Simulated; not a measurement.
# The cost of calculations on ZnSiAs2

The system is a crystal of composition ZnSiAs2. A run at the HSE06 level (8 atoms, 4×2×4 k mesh) finished in 64 s, on one NVIDIA H100 GPU and 2 threads of an AMD EPYC 7R13 (Zen 3). Every run below took under five minutes.

Cell: 8 atoms, space group Pmn2_1, edges of 3.951, 7.897 and 5.558 Å, angles of 90°, 21.68 Å³ per atom. Single points with forces, stress and bands on a path, computed with an electronic-structure code. Settings: no spin polarisation.

| Method | Basis | k mesh | Gap (eV) | Pressure (GPa) | Largest force (eV/Å) | Wall time | Hardware | Notes |
| --- | --- | --- | --- | --- | --- | --- | --- | --- |
| PBE | PAW, 420 eV | 6×4×6 | none | 2.4 | 0.159 | 40 s | 2 threads, AMD EPYC 7R13 (Zen 3) | also fields on a grid |
| r²SCAN | PAW, 500 eV | 6×4×6 | none | 0.0 | 0.012 | 48 s | 2 threads, AMD EPYC 7R13 (Zen 3) | also fields on a grid |
| HSE06 | PAW, 420 eV | 4×2×4 | 0.28 | 0.8 | 0.174 | 64 s | 1 × NVIDIA H100 + 2 threads, AMD EPYC 7R13 (Zen 3) |  |

No ratio to PBE is drawn for r²SCAN or HSE06, since the runs differ in hardware or settings.

Starting cell: 8 atoms, space group Pmn2_1, edges of 4.002, 7.985 and 5.620 Å, angles of 90°, 22.45 Å³ per atom. Relaxation of cell and atoms, run with an electronic-structure code. Further output: fields on a grid. Settings: plane waves to 500 eV with PAW; a 6×4×4 k mesh; no spin polarisation. r²SCAN took 1.9 min on 2 threads of an AMD EPYC 7R13 (Zen 3). Result: relaxed volume 21.68 Å³/atom, no gap.

The r²SCAN (relaxation) run was launched with `dft run input.yaml --threads 2 --pin off --max-ram 29491MiB --backend cpu --events-out ev --progress --plain --runs-dir out`.

Each time is the wall time of a single run on a shared host, where other jobs can slow it. Other jobs may have used the GPU too. The times of the program are those of a development build of December 2026. Gaps are read on the k mesh, which can miss the band edges. The results hold for the settings shown, and need not be converged.
